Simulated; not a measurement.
# AlBSi2H6 at 2 levels of theory: results, times and hardware

AlBSi2H6 (SMILES [SiH3][Al]1[BH][SiH2]1) has 10 atoms, and is taken here as neutral and with spin multiplicity 1. A geometry optimisation at the PBE0-D4/def2-TZVP level (178 basis functions) needed 85 s, on 2 threads of an Arm Neoverse V2.

Neighbour distances at the start include: Al–Si 2.46 to 2.47 Å, B–Si 1.87 Å, Al–B 2.02 Å, Si–H 1.51 to 1.58 Å. Geometry optimisation, computed with an electronic-structure code. Settings: def2-TZVP (178 functions). PBE0-D4 took 85 s on 2 threads of an Arm Neoverse V2. Result: energy −849.43847 hartree, dipole 1.60 D.

Neighbour distances at the start include: Al–Si 2.22 to 2.29 Å, B–Si 2.04 Å, Al–B 2.17 Å, Si–H 1.39 to 1.53 Å. Geometry optimisation, computed with an electronic-structure code. Settings: 6-31G (60 functions). PBE took 46 s on 1 thread of an Intel Xeon 6975P-C (Granite Rapids). Result: energy −849.19670 hartree, dipole 1.83 D.

The PBE0-D4/def2-TZVP run was launched with `dft run in.yaml --threads 2 --pin off --events-out ev --progress --plain --max-ram 4352MiB`.

Each time is the wall time of a single run on a host shared with other jobs, which makes it rough. The times of the program are those of a development build of December 2026. Unless noted, its times include a search for a lower state from other starts. The results hold for the settings shown, and need not be converged.
